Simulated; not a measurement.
The cost of calculations on NaSi2H2F

NaSi2H2F (SMILES F[Si+]1[Na-][SiH2]1) has 6 atoms, and is taken here as neutral and with spin multiplicity 1. A run at the r²SCAN-D4/def2-SVP level (75 basis functions) took 7.2 s, on 1 thread of an AMD EPYC (Zen 3).

Neighbour distances: Si–Si 2.21 Å, Na–Si 2.81 to 3.35 Å, Si–F 1.71 Å, Si–H 1.48 to 1.49 Å. Single points, run with an electronic-structure code. Each run used 1 thread of an AMD EPYC (Zen 3).

Method     Basis                    Energy (hartree)  Wall time  Notes
r²SCAN-D4  def2-SVP (75 functions)  −841.88218        7.2 s      no search from other starts
HF         STO-3G (34 functions)    −830.12161        0.76 s

No ratio is drawn from the two times, since the runs differ in settings.

The r²SCAN-D4/def2-SVP run was launched with:
    dft run input.yaml --threads 1 --pin off --max-ram 2610MiB --events-out events.jsonl --progress --plain --runs-dir runs

Each time is the wall time of a single run on a shared host, where other jobs can slow it. The program was a development build of December 2026, and later builds may differ in speed. Unless noted, its times include a search for a lower state from other starts. Results belong to these settings; their convergence is not shown here.
